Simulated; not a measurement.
# MoHOClF4: results and run times by method

MoHOClF4 has 8 atoms, and is taken here with a charge of +1 and with spin multiplicity 2. A run at the PBE0/def2-SVPD level (184 basis functions) needed 52 s, on 2 threads of an Arm Neoverse V1.

Neighbour distances: Mo–Cl 2.30 Å, Mo–F 1.83 Å, Mo–O 1.80 Å, O–H 0.97 Å. Single point, run with an electronic-structure code. Settings: def2-SVPD (184 functions); unrestricted; core potential. PBE0 took 52 s on 2 threads of an Arm Neoverse V1. Result: energy −1002.24776 hartree.

Another geometry was used too. Neighbour distances: Mo–Cl 2.25 Å, Mo–F 1.83 to 1.86 Å, Mo–O 1.83 Å, O–H 0.96 Å. Single point with forces, run with an electronic-structure code. Settings: cc-pVTZ-DK (275 functions); unrestricted. SVWN5 took 95 s on 4 threads of an Intel Xeon Platinum 8488C (Sapphire Rapids). Result: energy −4976.42311 hartree.

The PBE0/def2-SVPD run was launched with `dft run input.yaml --threads 2 --pin off --max-ram 5220MiB --events-out events.jsonl --progress --plain --runs-dir runs`.

Each time is the wall time of a single run on a shared host, where other jobs can slow it. The program was a development build of December 2026, and later builds may differ in speed. Unless noted, its times include a search for a lower state from other starts. Results belong to these settings; their convergence is not shown here.
